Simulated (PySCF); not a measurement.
# Timings for CO3Tm: BP86 and TPSS

CO3Tm has 5 atoms, and is taken here with a charge of +1 and with spin multiplicity 1. A run at the TPSS level (89 basis functions) finished in 5.4 s in PySCF, on 2 threads of an Arm Neoverse V1, building on an earlier run. Every run below took under ten seconds.

Neighbour distances: Tm–O 1.97 Å, Tm–C 2.47 Å, C–O 1.17 to 1.38 Å. Single points with forces, computed with PySCF 2.14.0. Settings: Tm lcecp-1-SVP with ECP58, O def2-SVP, C def2-SVP (89 functions); density fitting; 12 f electrons in the core, outside the multiplicity; started from an earlier run. Hardware for each run: 2 threads of an Arm Neoverse V1.

| Method | Energy (hartree) | HOMO–LUMO gap (eV) | Wall time |
| --- | --- | --- | --- |
| BP86 | −302.29180 | 2.06 | 4.1 s |
| TPSS | −302.26581 | 2.09 | 5.4 s |

No cost ratio is given, because of a start from an earlier run.

The TPSS run was launched with `OMP_NUM_THREADS=2 python run.py`.

Each time is the wall time of a single run on a host shared with other jobs, which makes it rough. The results hold for the settings shown, and need not be converged.
